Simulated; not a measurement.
# Sn3Se2: results and run times by method

Sn3Se2 has 5 atoms, and is taken here as neutral and with spin multiplicity 1. A run at the CCSD(T)/def2-SVP level (142 basis functions) finished in 64 s, on 4 threads of an Arm Neoverse V2, building on an earlier run.

Neighbour distances: Sn–Sn 3.21 to 3.23 Å, Sn–Se 2.49 to 2.71 Å. Single points, run with an electronic-structure code. Settings: no search from other starts; core potential; started from an earlier run. Each run used 4 threads of an Arm Neoverse V2.

| Method | Basis | Energy (hartree) | Correlation energy (hartree) | HOMO–LUMO gap (eV) | Dipole (D) | Wall time | Notes |
| --- | --- | --- | --- | --- | --- | --- | --- |
| PBE-D4 | def2-TZVP (246 functions) | −5445.52140 | – | 0.97 | 3.17 | 4.5 s | also forces |
| r²SCAN-D4 | def2-TZVP (246 functions) | −5446.44001 | – | 1.14 | – | 8.5 s |  |
| HSE06-D4 | def2-TZVP (246 functions) | −5445.68299 | – | 1.53 | – | 9.0 s |  |
| PBE0-D4 | def2-TZVP (246 functions) | −5445.67932 | – | 2.23 | – | 11 s |  |
| r²SCANh-D4 | def2-TZVP (246 functions) | −5446.39607 | – | 1.62 | – | 13 s |  |
| PBE-QIDH | def2-TZVP (246 functions) | −5444.43101 | – | – | – | 14 s | 30 frozen orbitals |
| MP2 | def2-TZVP (246 functions) | −5441.38561 | −1.47221 | – | – | 11 s | 30 frozen orbitals |
| CCSD(T) | def2-SVP (142 functions) | −5440.09883 | −0.80253 | – | – | 64 s | 30 frozen orbitals |

No ratio to PBE-D4/def2-TZVP is drawn for the higher levels, since the runs differ in settings.

The CCSD(T)/def2-SVP run was launched with `dft run in.yaml --threads 4 --pin off --events-out ev --progress --plain --max-ram 4787MiB`.

Each time is the wall time of a single run on a shared host, where other jobs can slow it. The program was a development build of December 2026, and later builds may differ in speed. Results belong to these settings; their convergence is not shown here.
